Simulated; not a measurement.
# How long does CCSD(T) take for Na4F4?

Na4F4 has 8 atoms, and is taken here as neutral and with spin multiplicity 1. A run at the CCSD(T)/def2-SVP level (116 basis functions) took 17 s, on 4 threads of an AMD EPYC 9B14, building on an earlier run. Every run below took under a minute.

Neighbour distances: Na–Na 2.97 Å, Na–F 2.13 Å. Single points, computed with an electronic-structure code. Settings: no search from other starts. Each run used 4 threads of an AMD EPYC 9B14.

| Method | Basis | Energy (hartree) | Correlation energy (hartree) | HOMO–LUMO gap (eV) | Wall time | Notes |
| --- | --- | --- | --- | --- | --- | --- |
| LDA | def2-TZVP (252 functions) | −1043.24506 | – | 5.54 | 1.6 s | started from an earlier run |
| PBE-D4 | def2-TZVP (252 functions) | −1048.31209 | – | 5.22 | 2.8 s | started from an earlier run; also forces |
| r²SCAN-D4 | def2-TZVP (252 functions) | −1048.88428 | – | 6.24 | 4.4 s | started from an earlier run |
| HF | STO-3G (56 functions) | −1031.81629 | – | 18.61 | 0.20 s |  |
| HSE06-D4 | def2-TZVP (252 functions) | −1048.32791 | – | 7.03 | 4.1 s | started from an earlier run |
| PBE0-D4 | def2-TZVP (252 functions) | −1048.36478 | – | 7.72 | 4.0 s | started from an earlier run |
| r²SCANh-D4 | def2-TZVP (252 functions) | −1048.84900 | – | 7.11 | 5.5 s | started from an earlier run |
| MP2 | def2-TZVP (252 functions) | −1047.51975 | −1.75913 | – | 3.9 s | 8 frozen orbitals; started from an earlier run |
| CCSD(T) | def2-SVP (116 functions) | −1045.87848 | −0.83371 | – | 17 s | 8 frozen orbitals; started from an earlier run |

No ratio to PBE-D4/def2-TZVP is drawn for the higher levels, since the runs differ in settings.

The CCSD(T)/def2-SVP run was launched with `dft run in.yaml --threads 4 --pin off --events-out ev --progress --plain --max-ram 4787MiB`.

Each time is the wall time of a single run on a shared host, where other jobs can slow it. The times of the program are those of a development build of December 2026. Results belong to these settings; their convergence is not shown here.
